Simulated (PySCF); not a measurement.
# C9H6N2: results and run times by method

C9H6N2 (SMILES N#CC(C#N)c1ccccc1) has 17 atoms, and is taken here as neutral and with spin multiplicity 1. A run at the B3LYP/def2-SVPD level (268 basis functions) took 64 s in PySCF, on 1 thread of an AMD EPYC. Every run below took under five minutes.

Neighbour distances: C–N 1.16 Å, C–C 1.39 to 1.53 Å, C–H 1.09 to 1.10 Å. NMR calculation with field gradients, run with PySCF 2.14.0 (with in-house routines). Settings: pcSseg-1 (217 functions); density fitting; continuum solvent, chloroform. ωB97X-D took 98 s on 1 thread of an AMD EPYC. Result: mean C shielding 62.8 ppm, mean H shielding 24.07 ppm, HOMO–LUMO gap 10.31 eV.

The geometry is the same as above. Single point, computed with PySCF 2.14.0 (with in-house routines). Settings: def2-SVPD (268 functions); density fitting; continuum solvent, chloroform. B3LYP took 64 s on 1 thread of an AMD EPYC. Result: energy −455.72456 hartree, HOMO–LUMO gap 6.35 eV, dipole 5.79 D.

Each time is the wall time of a single run on a shared host, where other jobs can slow it. The results hold for the settings shown, and need not be converged.
